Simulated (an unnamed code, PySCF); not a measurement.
# CH9ClO2Si3 at 4 levels of theory: results, times and hardware

CH9ClO2Si3 (SMILES C[SiH](O[SiH3])O[SiH2]Cl) has 16 atoms, and is taken here as neutral and with spin multiplicity 1. A run at the CCSD(T)/def2-SVP level (159 basis functions) finished in 37 s in the unnamed code, on 4 threads of an Arm Neoverse V2.

Neighbour distances include: Si–Cl 2.09 Å, Si–O 1.64 to 1.68 Å, Si–C 1.86 Å, Si–H 1.48 to 1.49 Å. Single points, run with the unnamed code. Hardware for each run: 4 threads of an Arm Neoverse V2.

| Method | Basis | Energy (hartree) | Correlation energy (hartree) | Wall time | Notes |
| --- | --- | --- | --- | --- | --- |
| MP2 | def2-TZVPP (387 functions) | −1520.73981 | −1.19993 | 12 s | 23 frozen orbitals |
| CCSD(T) | def2-SVP (159 functions) | −1519.85318 | −1.03259 | 37 s | 23 frozen orbitals |

No ratio is drawn from the two times, since the runs differ in settings.

Another geometry was used too. Neighbour distances include: Si–Cl 2.00 Å, Si–O 1.61 to 1.63 Å, Si–C 1.89 Å, Si–H 1.45 to 1.46 Å. NMR calculation with field gradients, run with PySCF 2.14.0 (with in-house routines). Settings: pcSseg-1 (192 functions); density fitting; PBE0. Result: mean C shielding 184.3 ppm, mean H shielding 28.10 ppm, HOMO–LUMO gap 8.50 eV.

Neighbour distances include: Si–Cl 2.00 Å, Si–O 1.61 to 1.63 Å, Si–C 1.89 Å, Si–H 1.45 to 1.46 Å. Single point, run with the unnamed code. Settings: def2-SVP (159 functions); no search from other starts. r²SCAN-D4 took 2.7 s on 4 threads of an Arm Neoverse V2. Result: energy −1522.09712 hartree.

The CCSD(T)/def2-SVP run was launched with `dft run input.yaml --threads 4 --pin off --max-ram 7830MiB --events-out events.jsonl --progress --plain --runs-dir runs`.

Times are wall-clock times, each measured once on a host shared with other jobs, which makes it rough. The unnamed code was a development build of December 2026, and later builds may differ in speed. Unless noted, its times include a search for a lower state from other starts. Results belong to these settings; their convergence is not shown here.
